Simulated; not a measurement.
# Timings for C34H20: PBE, MP2 and more

C34H20 (SMILES c1ccc2cc3cc4cc5cc6cc7cc8ccccc8cc7cc6cc5cc4cc3cc2c1) has 54 atoms, and is taken here as neutral and with spin multiplicity 3, which need not be its ground state. A run at the MP2/def2-SVP level (576 basis functions) finished in 15 s, on one NVIDIA H100 GPU and 4 threads of an AMD EPYC 7R13 (Zen 3), building on an earlier run.

Neighbour distances: C–C 1.38 to 1.47 Å, C–H 1.10 Å. Single points, run with an electronic-structure code. Settings: unrestricted; no search from other starts. Hardware for each run: one NVIDIA H100 GPU and 4 threads of an AMD EPYC 7R13 (Zen 3).

| Method | Basis | Energy (hartree) | Correlation energy (hartree) | Wall time | Notes |
| --- | --- | --- | --- | --- | --- |
| PBE-D4 | def2-TZVP (1174 functions) | −1306.56862 | – | 11 s | density fitting; started from an earlier run |
| r²SCAN-D4 | def2-TZVP (1174 functions) | −1307.43998 | – | 16 s | density fitting; started from an earlier run |
| HF | STO-3G (190 functions) | −1283.55589 | – | 3.6 s |  |
| B3LYP-D4 | def2-TZVP (1174 functions) | −1308.27911 | – | 16 s | density fitting; started from an earlier run |
| BHLYP-D4 | def2-TZVP (1174 functions) | −1307.41590 | – | 27 s | density fitting; started from an earlier run |
| PBE0-D4 | def2-TZVP (1174 functions) | −1306.65385 | – | 16 s | density fitting; started from an earlier run |
| MP2 | def2-SVP (576 functions) | −1302.35208 | −4.04937 | 15 s | 34 frozen orbitals; started from an earlier run |

No ratio to PBE-D4/def2-TZVP is drawn for the higher levels, because of different settings or a start from an earlier run. ⟨S²⟩ of the unrestricted determinant reaches 7.48, against 2.00 for a pure spin state.

The MP2/def2-SVP run was launched with `dft run in.yaml --threads 4 --pin off --events-out ev --progress --plain --max-ram 46080MiB --backend cuda --devices 0, --max-vram 37GiB`.

Times are wall-clock times, each measured once on a host shared with other jobs, which makes it rough. Other jobs may have used the GPU too. The program was a development build of December 2026, and later builds may differ in speed. Results belong to these settings; their convergence is not shown here.
